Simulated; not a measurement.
# AlBH3F: results and run times by method

AlBH3F has 6 atoms, and is taken here with a charge of +1 and with spin multiplicity 2. A run at the CCSD(T)/def2-TZVPP level (146 basis functions) needed 38 s, on 2 threads of an Arm Neoverse V1.

Neighbour distances: Al–B 2.16 Å, B–F 1.33 Å, Al–H 1.59 Å, B–H 1.21 Å. Single points, computed with an electronic-structure code. Settings: unrestricted. Hardware for each run: 2 threads of an Arm Neoverse V1.

| Method | Basis | Energy (hartree) | Correlation energy (hartree) | Wall time | Notes |
| --- | --- | --- | --- | --- | --- |
| PBE-D4 | def2-TZVPP (146 functions) | −368.35676 | – | 3.0 s |  |
| r²SCAN-D4 | def2-TZVPP (146 functions) | −368.54370 | – | 6.5 s |  |
| B3LYP-D4 | def2-TZVPP (146 functions) | −368.66602 | – | 3.5 s |  |
| PBE0-D4 | def2-TZVPP (146 functions) | −368.37907 | – | 3.3 s |  |
| ωB97M-V | def2-TZVPP (146 functions) | −368.56033 | – | 11 s |  |
| B2PLYP | def2-TZVPP (146 functions) | −368.42960 | – | 7.5 s | 7 frozen orbitals |
| MP2 | def2-QZVPP (274 functions) | −367.96835 | −0.43564 | 16 s | 7 frozen orbitals |
| CCSD(T) | def2-TZVPP (146 functions) | −367.96368 | −0.44445 | 38 s | 7 frozen orbitals |

No ratio to PBE-D4/def2-TZVPP is drawn for the higher levels, because of different settings or searches for a lower state.

The CCSD(T)/def2-TZVPP run was launched with `dft run in.yaml --threads 2 --pin off --events-out ev --progress --plain --max-ram 4352MiB`.

Times are wall-clock times, each measured once on a shared host, where other jobs can slow it. The times of the program are those of a development build of December 2026. Unless noted, its times include a search for a lower state from other starts. The results hold for the settings shown, and need not be converged.
